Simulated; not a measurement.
# CH2AlClSi at 2 levels of theory: results, times and hardware

CH2AlClSi (SMILES [Cl][Al]1[CH2][Si]1) has 6 atoms, and is taken here as neutral and with spin multiplicity 1. A run at the r²SCAN-D4/def2-SVP level (78 basis functions) needed 1.3 s, on 1 thread of an Intel Xeon Platinum 8488C (Sapphire Rapids). Every run below took under ten seconds.

Neighbour distances include: Al–Cl 2.06 Å, Al–Si 2.39 Å, Si–C 2.01 Å, Al–C 2.03 Å. Single points, computed with an electronic-structure code. Hardware for each run: 1 thread of an Intel Xeon Platinum 8488C (Sapphire Rapids).
- r²SCAN-D4 (def2-SVP, 78 functions; no search from other starts): 1.3 s; energy −1030.94357 hartree
- HF (STO-3G, 34 functions): 0.18 s; energy −1017.70435 hartree

No ratio is drawn from the two times, since the runs differ in settings.

The r²SCAN-D4/def2-SVP run was launched with `dft run input.yaml --threads 1 --pin off --max-ram 2610MiB --events-out events.jsonl --progress --plain --runs-dir runs`.

Each time is the wall time of a single run on a host shared with other jobs, which makes it rough. The program was a development build of December 2026, and later builds may differ in speed. Unless noted, its times include a search for a lower state from other starts. The results hold for the settings shown, and need not be converged.
